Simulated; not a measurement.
# Timings for InN2H2F: HF and r²SCAN

InN2H2F has 6 atoms, and is taken here as neutral and with spin multiplicity 1. A run at the r²SCAN-D4/def2-SVP level (78 basis functions) finished in 0.99 s, on 1 thread of an Intel Xeon 6975P-C (Granite Rapids). Every run below took under ten seconds.

Neighbour distances: In–F 2.10 Å, In–N 2.65 Å, N–N 1.21 Å, N–H 1.04 Å. Single points, computed with an electronic-structure code. Each one ran with 1 thread of an Intel Xeon 6975P-C (Granite Rapids).

| Method | Basis | Energy (hartree) | HOMO–LUMO gap (eV) | Wall time | Notes |
| --- | --- | --- | --- | --- | --- |
| r²SCAN-D4 | def2-SVP (78 functions) | −400.47169 | 3.01 | 0.99 s | no search from other starts; core potential |
| HF | STO-3G (44 functions) | −5889.41195 | – | 0.38 s |  |

No ratio is drawn from the two times, since the runs differ in settings.

The r²SCAN-D4/def2-SVP run was launched with `dft run input.yaml --threads 1 --pin off --max-ram 2610MiB --events-out events.jsonl --progress --plain --runs-dir runs`.

Times are wall-clock times, each measured once on a shared host, where other jobs can slow it. The times of the program are those of a development build of December 2026. Unless noted, its times include a search for a lower state from other starts. Results belong to these settings; their convergence is not shown here.
